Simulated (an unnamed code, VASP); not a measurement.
K3ScCl6: PBEsol and r²SCAN

The system is a crystal of composition K3ScCl6. A relaxation of cell and atoms at the r²SCAN+rVV10 level (10 atoms, 4×4×4 k mesh) needed 5.5 min in the unnamed code, on 4 threads of an AMD EPYC (Zen 3).

Starting cell: 10 atoms, space group R3, edges of 7.599 Å, angles of 58.7°, 30.09 Å³ per atom. Relaxation of cell and atoms, computed with the unnamed code. Settings: plane waves to 500 eV with PAW; a 4×4×4 k mesh; no spin polarisation. r²SCAN+rVV10 took 5.5 min on 4 threads of an AMD EPYC (Zen 3). Result: relaxed volume 29.56 Å³/atom, gap 4.71 eV.

The cell is the same as at the start above. Single point with forces and stress, computed with VASP 6.6.1. Settings: plane waves to 500 eV with PAW (Cl, K_sv, Sc_sv); a 4×4×4 k mesh; no spin polarisation; PBEsol. Result: gap 4.25 eV, pressure 0.0 GPa, largest force 0.015 eV/Å.

The r²SCAN+rVV10 run was launched with:
    dft run input.yaml --threads 4 --pin off --max-ram 4608MiB --backend cpu --events-out ev --progress --plain --runs-dir out

Times are wall-clock times, each measured once on a host shared with other jobs, which makes it rough. The unnamed code was a development build of December 2026, and later builds may differ in speed. Gaps are read on the k mesh, which can miss the band edges. Results belong to these settings; their convergence is not shown here.
